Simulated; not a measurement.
# The cost of calculations on Na4

Na4 has 4 atoms, and is taken here as neutral and with spin multiplicity 3, which need not be its ground state. A run at the PBE0/def2-TZVPD level (140 basis functions) finished in 4.4 s, on 4 threads of an Intel Xeon Platinum 8259CL (Cascade Lake). Every run below took under ten seconds.

Neighbour distances: Na–Na 3.35 to 3.63 Å. Single points, run with an electronic-structure code. Settings: def2-TZVPD (140 functions); unrestricted; no search from other starts. Each one ran with 4 threads of an Intel Xeon Platinum 8259CL (Cascade Lake).
- PBE (started from an earlier run): 2.5 s; energy −648.69039 hartree
- r²SCAN (started from an earlier run): 9.0 s; energy −649.02163 hartree
- PBE0: 4.4 s; energy −648.74432 hartree

No ratio to PBE is drawn for r²SCAN or PBE0, because of different settings or a start from an earlier run.

The PBE0 run was launched with `dft run in.yaml --threads 4 --pin off --events-out ev --progress --plain --max-ram 3916MiB`.

Each time is the wall time of a single run on a host shared with other jobs, which makes it rough. The times of the program are those of a development build of December 2026. Results belong to these settings; their convergence is not shown here.
